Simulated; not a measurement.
# What HF and r²SCAN cost for C2H5ClZn

C2H5ClZn has 9 atoms, and is taken here as neutral and with spin multiplicity 1. A run at the r²SCAN-D4/def2-SVP level (102 basis functions) took 1.6 s, on 2 threads of an Intel Xeon at 2.7 GHz. Every run below took under ten seconds.

Neighbour distances include: Zn–Cl 2.60 Å, Zn–C 2.01 Å, C–Cl 1.83 Å, C–C 1.52 Å. Single points, run with an electronic-structure code. Hardware for each run: 2 threads of an Intel Xeon at 2.7 GHz.

| Method | Basis | Energy (hartree) | Wall time | Notes |
| --- | --- | --- | --- | --- |
| r²SCAN-D4 | def2-SVP (102 functions) | −2318.23259 | 1.6 s | no search from other starts |
| HF | STO-3G (42 functions) | −2289.50072 | 1.4 s |  |

No ratio is drawn from the two times, since the runs differ in settings.

The r²SCAN-D4/def2-SVP run was launched with `dft run input.yaml --threads 2 --pin off --max-ram 4350MiB --events-out events.jsonl --progress --plain --runs-dir runs`.

Times are wall-clock times, each measured once on a shared host, where other jobs can slow it. The times of the program are those of a development build of December 2026. Unless noted, its times include a search for a lower state from other starts. The results hold for the settings shown, and need not be converged.
